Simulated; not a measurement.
# Ti24NO46 at 2 levels of theory: results, times and hardware

The system is a supercell of composition Ti24NO46 with a charge of +1 per cell. A run at the HSE06 level (71 atoms, 1×1×1 shifted k mesh) finished in 15 s, on one NVIDIA GB200 GPU and 8 threads of an Arm Neoverse V2.

Cell: 71 atoms, edges of 9.183, 9.183 and 8.817 Å, angles of 90°, 10.47 Å³ per atom. Single point with forces, populations and analysis of states, computed with an electronic-structure code. Settings: plane waves to 420 eV with PAW; a 1×1×1 shifted k mesh; no spin polarisation; symmetry off. HSE06 took 15 s on one NVIDIA GB200 GPU and 8 threads of an Arm Neoverse V2. Result: gap 3.34 eV, largest force 0.323 eV/Å.

Starting cell: 71 atoms, edges of 9.183, 9.183 and 8.817 Å, angles of 90°, 10.47 Å³ per atom. Its atoms' positions may differ from those above. Relaxation of the atoms, computed with an electronic-structure code. Further output: populations. Settings: plane waves to 420 eV with PAW; a 1×1×1 shifted k mesh; no spin polarisation; symmetry off. PBEsol took 6.1 s on one NVIDIA GB200 GPU and 8 threads of an Arm Neoverse V2. Result: gap 1.99 eV.

The HSE06 run was launched with `dft run in.yaml --threads 8 --pin off --max-ram 118750MiB --runs-dir r --events-out ev --progress --plain --backend cuda --devices 0, --max-vram 170GiB`.

Times are wall-clock times, each measured once on a shared host, where other jobs can slow it. Other jobs may have used the GPU too. The times of the program are those of a development build of December 2026. Gaps lie between the cell's highest filled and lowest empty level on the k mesh. The 1×1×1 mesh is coarse, and a denser one would cost more. Results belong to these settings; their convergence is not shown here.
